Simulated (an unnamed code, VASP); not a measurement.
# What PBE and HSE06 cost for HfAl24O36Cl4

The system is a slab of composition HfAl24O36Cl4. A run at the HSE06-D3(BJ) level (65 atoms, 1×1×1 k mesh) needed 7.6 s in the unnamed code, on one NVIDIA H100 GPU and 4 threads of an AMD EPYC 7R13 (Zen 3).

Cell: 65 atoms, edges of 9.518, 9.518 and 21.506 Å, angles of 90°, 90° and 120°. Single points, computed with the unnamed code. Settings: a 1×1×1 k mesh; no spin polarisation. Each one ran with one NVIDIA H100 GPU and 4 threads of an AMD EPYC 7R13 (Zen 3).

| Method | Basis | Gap (eV) | Largest force (eV/Å) | Wall time | Notes |
| --- | --- | --- | --- | --- | --- |
| PBE-D3(BJ) | PAW, 420 eV | 0.67 | 6.151 | 2.4 s | also forces |
| r²SCAN+rVV10 | PAW, 500 eV | 0.83 | 7.263 | 8.1 s | also forces |
| HSE06-D3(BJ) | PAW, 420 eV | 1.69 | – | 7.6 s |  |

No ratio to PBE-D3(BJ) is drawn for r²SCAN+rVV10 or HSE06-D3(BJ), since the runs differ in settings. From PBE-D3(BJ) to HSE06-D3(BJ) the gap goes from 0.67 to 1.69 eV. The forces show that the atoms are well away from equilibrium.

The cell is the same as above. Single points with forces and stress, computed with VASP 6.6.1. Settings: a 1×1×1 k mesh; no spin polarisation.

| Method | Basis | Gap (eV) | Largest force (eV/Å) | Hardware | Notes |
| --- | --- | --- | --- | --- | --- |
| PBE-D3(BJ) | PAW (Al, Cl, Hf_pv, O), 520 eV | – | 6.557 | 1 MPI rank, Intel Xeon |  |
| r²SCAN+rVV10 | PAW (Al, Cl, Hf_pv, O), 580 eV | 0.80 | 7.236 | 1 MPI rank, AMD EPYC (Zen 5) |  |
| HSE06-D3(BJ) | PAW (Al, Cl, Hf_pv, O), 520 eV | 1.70 | 7.797 | 1 × NVIDIA H100 + 4 MPI ranks, AMD EPYC 7R13 (Zen 3) | PRECFOCK = Fast |

The forces show that the atoms are well away from equilibrium.

Each step of the HSE06-D3(BJ) (VASP) run was launched with `mpirun -np 4 vasp_gam > vasp.out`.

Times are wall-clock times, each measured once on a shared host, where other jobs can slow it. Other jobs may have used the GPU too. The unnamed code was a development build of December 2026, and later builds may differ in speed. Gaps lie between the cell's highest filled and lowest empty level on the k mesh. The 1×1×1 mesh is coarse, and a denser one would cost more. Results belong to these settings; their convergence is not shown here.
